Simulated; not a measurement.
How long does CCSDT(Q) take for CH2Hf?

CH2Hf has 4 atoms, and is taken here as neutral and with spin multiplicity 3, which need not be its ground state. A run at the CCSDT(Q)/def2-SVP level (56 basis functions) took 4.9 min, on 1 thread of an Arm Neoverse V1. Every run below took under ten minutes.

Neighbour distances: Hf–C 2.19 Å, C–H 1.10 Å. Single points, run with an electronic-structure code. Settings: core potential.

Method            Basis                       Energy (hartree)  Correlation energy (hartree)  Wall time  Hardware                                            Notes
PBE               def2-SVP (56 functions)     −87.06984         –                             21 s       1 thread, Arm Neoverse V1                           unrestricted
r²SCAN            def2-SVP (56 functions)     −87.09847         –                             53 s       1 thread, Arm Neoverse V1                           unrestricted
HF                def2-SVP (56 functions)     −86.32852         –                             7.5 s      1 thread, Arm Neoverse V1                           unrestricted
B3LYP             def2-SVP (56 functions)     −87.12103         –                             24 s       1 thread, Arm Neoverse V1                           unrestricted
HSE06             def2-SVP (56 functions)     −87.03230         –                             16 s       1 thread, Arm Neoverse V1                           unrestricted
PBE0              def2-SVP (56 functions)     −87.03526         –                             8.5 s      1 thread, Arm Neoverse V1                           unrestricted
PBE-QIDH          def2-SVP (56 functions)     −86.84132         –                             2.7 min    1 thread, Arm Neoverse V1                           5 frozen orbitals; unrestricted
RPA@PBE           def2-SVP (56 functions)     −86.64796         −0.37821                      24 s       1 thread, Arm Neoverse V1                           5 frozen orbitals; unrestricted
SC-NEVPT2(10,10)  def2-SVP (56 functions)     −86.49627         –                             3.0 min    1 thread, Arm Neoverse V1                           frozen core; restricted open-shell
CCSD(T)           def2-SVP (56 functions)     −86.53044         −0.20191                      74 s       1 thread, Arm Neoverse V1                           5 frozen orbitals; unrestricted
CCSD(T)           def2-TZVPP (115 functions)  −86.63515         −0.25936                      54 s       1 × NVIDIA H100 + 2 threads, AMD EPYC 7R13 (Zen 3)  5 frozen orbitals; restricted open-shell; also forces
CCSDT(Q)          def2-SVP (56 functions)     −86.53232         −0.20379                      4.9 min    1 thread, Arm Neoverse V1                           5 frozen orbitals; unrestricted

No ratio to PBE/def2-SVP is drawn for the higher levels, because of different hardware or settings or searches for a lower state. ⟨S²⟩ of the unrestricted determinant reaches 2.30, against 2.00 for a pure spin state. CCSDT(Q)/def2-SVP lies 1.88 millihartree below CCSD(T)/def2-SVP. The T1 diagnostic reaches 0.070, so coupled cluster is less dependable here than usual. A busy host probably lengthened the run of CCSD(T)/def2-TZVPP.

The CCSDT(Q)/def2-SVP run was launched with:
    dft run in.yaml --threads 1 --pin off --events-out ev --progress --plain --max-ram 2393MiB

Times are wall-clock times, each measured once on a host shared with other jobs, which makes it rough. Other jobs may have used the GPU too. The times of the program are those of a development build of December 2026. Unless noted, its times include a search for a lower state from other starts. The results hold for the settings shown, and need not be converged.
